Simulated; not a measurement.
# How long does CCSD(T) take for C4H5N3S?

C4H5N3S (SMILES C=Nc1cc(N)sn1) has 13 atoms, and is taken here as neutral and with spin multiplicity 1. A run at the CCSD(T)/def2-SVP level (141 basis functions) needed 26 s, on 4 threads of an Arm Neoverse V2. Every run below took under a minute.

Neighbour distances include: N–S 1.68 Å, C–S 1.76 Å, C–N 1.28 to 1.40 Å, C–C 1.39 to 1.43 Å. Single points, run with an electronic-structure code. Hardware for each run: 4 threads of an Arm Neoverse V2.

| Method | Basis | Energy (hartree) | Correlation energy (hartree) | Wall time | Notes |
| --- | --- | --- | --- | --- | --- |
| MP2 | def2-TZVPP (329 functions) | −716.75053 | −1.40755 | 9.0 s | 12 frozen orbitals |
| CCSD(T) | def2-SVP (141 functions) | −716.06839 | −1.23376 | 26 s | 12 frozen orbitals |

No ratio is drawn from the two times, since the runs differ in settings.

Another geometry was used too. Neighbour distances include: N–S 1.63 Å, C–S 1.74 Å, C–N 1.26 to 1.37 Å, C–C 1.37 to 1.42 Å. Single point, run with an electronic-structure code. Settings: def2-SVP (141 functions); no search from other starts. r²SCAN-D4 took 6.9 s on 2 threads of an AMD EPYC (Zen 3). Result: energy −717.27754 hartree, HOMO–LUMO gap 3.47 eV.

The CCSD(T)/def2-SVP run was launched with `dft run input.yaml --threads 4 --pin off --max-ram 7830MiB --events-out events.jsonl --progress --plain --runs-dir runs`.

Times are wall-clock times, each measured once on a host shared with other jobs, which makes it rough. The times of the program are those of a development build of December 2026. Unless noted, its times include a search for a lower state from other starts. Results belong to these settings; their convergence is not shown here.
